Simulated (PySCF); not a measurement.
# CCl3NSSi: results and run times by method

CCl3NSSi (SMILES S=C=N[Si](Cl)(Cl)Cl) has 7 atoms, and is taken here as neutral and with spin multiplicity 1. An NMR calculation at the PBE0/pcSseg-1 level (154 basis functions) took 57 s in PySCF, on 1 thread of an AMD EPYC. Every run below took under a minute.

Neighbour distances: Si–Cl 2.03 to 2.04 Å, C–S 1.56 Å, Si–N 1.69 Å, C–N 1.20 Å. NMR calculations, run with PySCF 2.14.0 (with in-house routines). Settings: pcSseg-1 (154 functions); density fitting. Each one ran with 1 thread of an AMD EPYC.

| Method | Mean C shielding (ppm) | HOMO–LUMO gap (eV) | Wall time | Notes |
| --- | --- | --- | --- | --- |
| KT2 | 51.1 | 4.89 | 49 s |  |
| PBE0 | 36.2 | 6.83 | 57 s | also field gradients and fields on a grid |

No ratio is drawn from the two times, since the runs differ in settings.

Times are wall-clock times, each measured once on a shared host, where other jobs can slow it. The results hold for the settings shown, and need not be converged.
